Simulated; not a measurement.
# What r²SCAN and CCSD(T) cost for C6H4BrNO

C6H4BrNO (SMILES O=Cc1ccc(Br)nc1) has 13 atoms, and is taken here as neutral and with spin multiplicity 1. A run at the CCSD(T)/def2-SVP level (164 basis functions) took 3.5 min, on 2 threads of an Intel Xeon at 2.5 GHz (Skylake/Cascade Lake). Every run below took under five minutes.

Neighbour distances include: C–Br 1.91 Å, C–O 1.22 Å, C–N 1.32 to 1.34 Å, C–C 1.39 to 1.48 Å. Single points, computed with an electronic-structure code. Hardware for each run: 2 threads of an Intel Xeon at 2.5 GHz (Skylake/Cascade Lake).

| Method | Basis | Energy (hartree) | Correlation energy (hartree) | Wall time | Notes |
| --- | --- | --- | --- | --- | --- |
| MP2 | def2-TZVPP (352 functions) | −2933.01066 | −1.62974 | 60 s | 17 frozen orbitals |
| CCSD(T) | def2-SVP (164 functions) | −2932.08423 | −1.42491 | 3.5 min | 17 frozen orbitals |

No ratio is drawn from the two times, since the runs differ in settings.

Another geometry was used too. Neighbour distances include: C–Br 1.89 Å, C–O 1.20 Å, C–N 1.32 Å, C–C 1.38 to 1.47 Å. Single point, run with an electronic-structure code. Settings: def2-SVP (164 functions); no search from other starts. r²SCAN-D4 took 8.1 s on 2 threads of an Intel Xeon at 2.5 GHz (Skylake/Cascade Lake). Result: energy −2934.38265 hartree, HOMO–LUMO gap 3.30 eV.

The CCSD(T)/def2-SVP run was launched with `dft run input.yaml --threads 2 --pin off --max-ram 5220MiB --events-out events.jsonl --progress --plain --runs-dir runs`.

Each time is the wall time of a single run on a shared host, where other jobs can slow it. The times of the program are those of a development build of December 2026. Unless noted, its times include a search for a lower state from other starts. The results hold for the settings shown, and need not be converged.
